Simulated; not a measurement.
Timings for NaLa36O54: PBE, HSE06 and more

The system is a supercell of composition NaLa36O54 with a charge of −1 per cell. A run at the HSE06 level (91 atoms, 1×1×1 k mesh) needed 20 min, on 8 threads of an Intel Xeon Platinum 8259CL (Cascade Lake), building on an earlier run.

Cell: 91 atoms, edges of 11.822, 11.822 and 12.376 Å, angles of 90°, 90° and 120°, 16.46 Å³ per atom. Single points with forces, run with an electronic-structure code. Settings: spin-polarised; total moment held.

Method  Basis                         k mesh         Gap (eV)  Largest force (eV/Å)  Net moment (μB)  Wall time  Hardware                                              Notes
PBE     PAW (an earlier set), 420 eV  2×2×2 shifted  0.32      0.110                 2.00             6.1 min    8 threads, Intel Xeon Platinum 8259CL (Cascade Lake)  started from an earlier run; also populations, field gradients and analysis of states
r²SCAN  PAW (an earlier set), 500 eV  1×1×1          0.43      0.100                 2.00             70 s       8 threads, Intel Xeon Platinum 8259CL (Cascade Lake)
HSE06   PAW (an earlier set), 420 eV  1×1×1          0.81      0.300                 2.00             20 min     8 threads, Intel Xeon Platinum 8259CL (Cascade Lake)  started from an earlier run; also populations, field gradients and analysis of states
HSE06   PAW (an earlier set), 420 eV  1×1×1          0.81      0.300                 2.00             3.1 min    1 × NVIDIA H100 + 4 threads, AMD EPYC 7R13 (Zen 3)    started from an earlier run; also populations, field gradients and analysis of states

No ratio to PBE is drawn for r²SCAN, HSE06 (CPU) or HSE06 (GPU), since the runs differ in hardware or settings.

The HSE06 (CPU) run was launched with:
    dft run input.yaml --threads 8 --pin off --max-ram 19783MiB --backend cpu --events-out ev --progress --plain --runs-dir out

Times are wall-clock times, each measured once on a shared host, where other jobs can slow it. Other jobs may have used the GPU too. The program was a development build of December 2026, and later builds may differ in speed. With spin, its times can include a search for a lower state. Gaps lie between the cell's highest filled and lowest empty level on the k mesh. Results belong to these settings; their convergence is not shown here.
